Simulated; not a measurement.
# How long does r²SCAN take for Hf4Te?

The system is a crystal of composition Hf4Te. A run at the r²SCAN level (10 atoms, 8×8×2 k mesh) took 1.9 min, on 1 thread of an Intel Xeon at 2.7 GHz. Every run below took under five minutes.

Cell: 10 atoms, space group P4/nmm, edges of 3.760, 3.760 and 17.166 Å, angles of 90°, 24.27 Å³ per atom. Single points with forces and stress, computed with an electronic-structure code. Settings: no spin polarisation. Each one ran with 1 thread of an Intel Xeon at 2.7 GHz.

| Method | Basis | k mesh | Gap (eV) | Pressure (GPa) | Largest force (eV/Å) | Wall time |
| --- | --- | --- | --- | --- | --- | --- |
| PBE | PAW, 420 eV | 6×6×2 | none | −0.2 | 0.064 | 45 s |
| r²SCAN | PAW, 500 eV | 8×8×2 | none | −0.9 | 0.223 | 1.9 min |

No cost ratio is given, since the runs differ in settings.

The r²SCAN run was launched with `dft run input.yaml --threads 1 --pin off --max-ram 2560MiB --backend cpu --events-out ev --progress --plain --runs-dir out`.

Each time is the wall time of a single run on a host shared with other jobs, which makes it rough. The times of the program are those of a development build of December 2026. The results hold for the settings shown, and need not be converged.
